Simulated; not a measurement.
# HfTi2S5: results and run times by method

The system is a crystal of composition HfTi2S5. A run at the r²SCAN level (8 atoms, 12×12×2 k mesh) needed 30 s, on 1 thread of an Intel Xeon Platinum 8488C (Sapphire Rapids).

Cell: 8 atoms, space group P-3m1, edges of 3.552, 3.552 and 16.248 Å, angles of 90°, 90° and 120°, 22.19 Å³ per atom. Single points with forces and stress, computed with an electronic-structure code. Settings: no spin polarisation. Each run used 1 thread of an Intel Xeon Platinum 8488C (Sapphire Rapids).

| Method | Basis | k mesh | Gap (eV) | Pressure (GPa) | Largest force (eV/Å) | Wall time |
| --- | --- | --- | --- | --- | --- | --- |
| PBE | PAW, 420 eV | 6×6×2 | none | 0.0 | 0.019 | 5.5 s |
| r²SCAN | PAW, 500 eV | 12×12×2 | none | −0.9 | 0.198 | 30 s |

No cost ratio is given, since the runs differ in settings.

The r²SCAN run was launched with `dft run input.yaml --threads 1 --pin off --max-ram 2560MiB --backend cpu --events-out ev --progress --plain --runs-dir out`.

Times are wall-clock times, each measured once on a host shared with other jobs, which makes it rough. The program was a development build of December 2026, and later builds may differ in speed. The results hold for the settings shown, and need not be converged.
